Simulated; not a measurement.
# Timings for Y32N31F: PBEsol and HSE06

The system is a supercell of composition Y32N31F with a charge of +1 per cell. A run at the HSE06 level (64 atoms, 1×1×1 shifted k mesh) finished in 47 s, on one NVIDIA GB300 GPU and 8 threads of an Arm Neoverse V2.

Cell: 64 atoms, edges of 9.713 Å, angles of 90°, 14.32 Å³ per atom. Single point with forces, populations and analysis of states, computed with an electronic-structure code. Settings: plane waves to 420 eV with PAW; a 1×1×1 shifted k mesh; spin-polarised; symmetry off. HSE06 took 47 s on one NVIDIA GB300 GPU and 8 threads of an Arm Neoverse V2. Result: gap 0.33 eV, largest force 0.110 eV/Å, net moment 1.00 μB.

At one k point in this cell, the results of HSE06 may be off.

Starting cell: 64 atoms, edges of 9.713 Å, angles of 90°, 14.32 Å³ per atom. Its atoms' positions may differ from those above. Relaxation of the atoms, computed with an electronic-structure code. Further output: populations. Settings: plane waves to 420 eV with PAW; a 1×1×1 shifted k mesh; spin-polarised; symmetry off. PBEsol took 12 s on one NVIDIA GB300 GPU and 8 threads of an Arm Neoverse V2. Result: gap 0.06 eV, net moment 0.93 μB.

The HSE06 run was launched with `dft run in.yaml --threads 8 --pin off --max-ram 118750MiB --runs-dir r --events-out ev --progress --plain --backend cuda --devices 0,`.

Each time is the wall time of a single run on a host shared with other jobs, which makes it rough. Other jobs may have used the GPU too. The times of the program are those of a development build of December 2026. With spin, its times can include a search for a lower state. Gaps lie between the cell's highest filled and lowest empty level on the k mesh. The results hold for the settings shown, and need not be converged.
